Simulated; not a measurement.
The cost of calculations on CH3BClSi

CH3BClSi has 7 atoms, and is taken here with a charge of −1 and with spin multiplicity 1. A run at the CCSD(T)/def2-TZVPPD level (224 basis functions) took 1.8 min, on 2 threads of an Intel Xeon Platinum 8259CL (Cascade Lake). Every run below took under five minutes.

Neighbour distances include: B–Cl 1.76 Å, Si–C 1.75 Å, B–Si 2.18 Å, B–C 1.46 Å. No bond of normal length joins CH2BClSi and H, which come within 2.58 Å. Single points, run with an electronic-structure code. Settings: def2-TZVPPD (224 functions). Hardware for each run: 2 threads of an Intel Xeon Platinum 8259CL (Cascade Lake).

Method     Energy (hartree)  Correlation energy (hartree)  HOMO–LUMO gap (eV)  Wall time  Notes
PBE-D4     −814.00381        –                             –                   12 s
r²SCAN-D4  −814.32114        –                             –                   11 s
B3LYP-D4   −814.47240        –                             –                   11 s
PBE0-D4    −814.06118        –                             1.11                10 s
ωB97M-V    −814.33677        –                             –                   18 s
CCSD(T)    −813.31569        −0.66884                      –                   1.8 min    12 frozen orbitals

On like hardware and at like settings, r²SCAN-D4 took about as long as PBE-D4, ωB97M-V about 1.5 times as long and CCSD(T) about 9.0 times as long. The highest filled level lies above zero in at least one run, where the extra charge is then held only by the finite basis.

The CCSD(T) run was launched with:
    dft run in.yaml --threads 2 --pin off --events-out ev --progress --plain --max-ram 4352MiB

Times are wall-clock times, each measured once on a host shared with other jobs, which makes it rough. The times of the program are those of a development build of December 2026. Unless noted, its times include a search for a lower state from other starts. Results belong to these settings; their convergence is not shown here.
